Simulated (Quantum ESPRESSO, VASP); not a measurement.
# Ga3F: results and run times by method

The system is a crystal of composition Ga3F. A relaxation of cell and atoms at the r²SCAN level (4 atoms, 5×5×5 k mesh) finished in 5.0 min in VASP, with 1 MPI rank on an AMD EPYC (Zen 5).

Starting cell: 4 atoms, space group Pm-3m, edges of 3.992 Å, angles of 90°, 15.90 Å³ per atom. Relaxation of cell and atoms, computed with VASP 6.6.1. Settings: plane waves to 660 eV with PAW (F, Ga_d); a 5×5×5 k mesh; no spin polarisation. r²SCAN took 5.0 min with 1 MPI rank on an AMD EPYC (Zen 5). Result: relaxed volume 16.55 Å³/atom, no gap.

The time of r²SCAN includes a first relaxation with PBE, which took 90 s.

Another cell: 4 atoms, space group Pm-3m, edges of 4.081 Å, angles of 90°, 16.99 Å³ per atom. Single point with stress, computed with Quantum ESPRESSO 7.5. Settings: plane waves to 952 eV with SSSP 1.3 efficiency PBE; a 7×7×7 k mesh; no spin polarisation. Result: no gap, pressure 1.4 GPa.

Each step of the r²SCAN run was launched with `mpirun -np 1 vasp_std > vasp.out`.

Times are wall-clock times, each measured once on a shared host, where other jobs can slow it. Results belong to these settings; their convergence is not shown here.
